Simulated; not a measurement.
# Timings for C2H3BrFSi: HF and r²SCAN

C2H3BrFSi (SMILES [Br].[CH][C][SiH2]F) has 8 atoms, and is taken here as neutral and with spin multiplicity 2. A run at the r²SCAN-D4/def2-SVP level (107 basis functions) needed 4.8 s, on 2 threads of an Arm Neoverse V2. Every run below took under ten seconds.

Neighbour distances include: Si–F 1.61 Å, Si–C 1.86 Å, C–C 1.21 Å, Si–H 1.45 Å. No bond of normal length joins C2H3FSi and Br, which come within 3.13 Å. Single points, computed with an electronic-structure code. Settings: unrestricted. Each run used 2 threads of an Arm Neoverse V2.

| Method | Basis | Energy (hartree) | Wall time | Notes |
| --- | --- | --- | --- | --- |
| r²SCAN-D4 | def2-SVP (107 functions) | −3040.78941 | 4.8 s | no search from other starts |
| HF | STO-3G (45 functions) | −3004.76868 | 1.9 s |  |

No ratio is drawn from the two times, since the runs differ in settings.

The r²SCAN-D4/def2-SVP run was launched with `dft run input.yaml --threads 2 --pin off --max-ram 4350MiB --events-out events.jsonl --progress --plain --runs-dir runs`.

Each time is the wall time of a single run on a shared host, where other jobs can slow it. The times of the program are those of a development build of December 2026. Unless noted, its times include a search for a lower state from other starts. Results belong to these settings; their convergence is not shown here.
